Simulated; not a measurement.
# C11H14FN3 at 3 levels of theory: results, times and hardware

C11H14FN3 (SMILES CN(C)c1ccc(F)c(C#N)c1N(C)C) has 29 atoms, and is taken here as neutral and with spin multiplicity 3, which need not be its ground state. A run at the PBE0-D4/def2-SVP level (280 basis functions) needed 26 s, on 4 threads of an Arm Neoverse V2. Every run below took under five minutes.

Neighbour distances: C–F 1.34 Å, C–N 1.17 to 1.46 Å, C–C 1.38 to 1.44 Å, C–H 1.09 to 1.11 Å. Single points, computed with an electronic-structure code. Settings: unrestricted. Each one ran with 4 threads of an Arm Neoverse V2.

| Method | Basis | Energy (hartree) | Wall time | Notes |
| --- | --- | --- | --- | --- |
| PBE-D4 | def2-SVP (280 functions) | −690.23767 | 13 s | no search from other starts; started from an earlier run |
| B97 | def2-mTZVPP (375 functions) | −691.52255 | 2.2 min |  |
| PBE0-D4 | def2-SVP (280 functions) | −690.27798 | 26 s | no search from other starts |

No ratio to PBE-D4/def2-SVP is drawn for B97/def2-mTZVPP or PBE0-D4/def2-SVP, since the runs differ in settings.

The PBE0-D4/def2-SVP run was launched with `dft run in.yaml --threads 4 --pin off --events-out ev --progress --plain --max-ram 6963MiB`.

Each time is the wall time of a single run on a shared host, where other jobs can slow it. The program was a development build of December 2026, and later builds may differ in speed. Unless noted, its times include a search for a lower state from other starts. The results hold for the settings shown, and need not be converged.
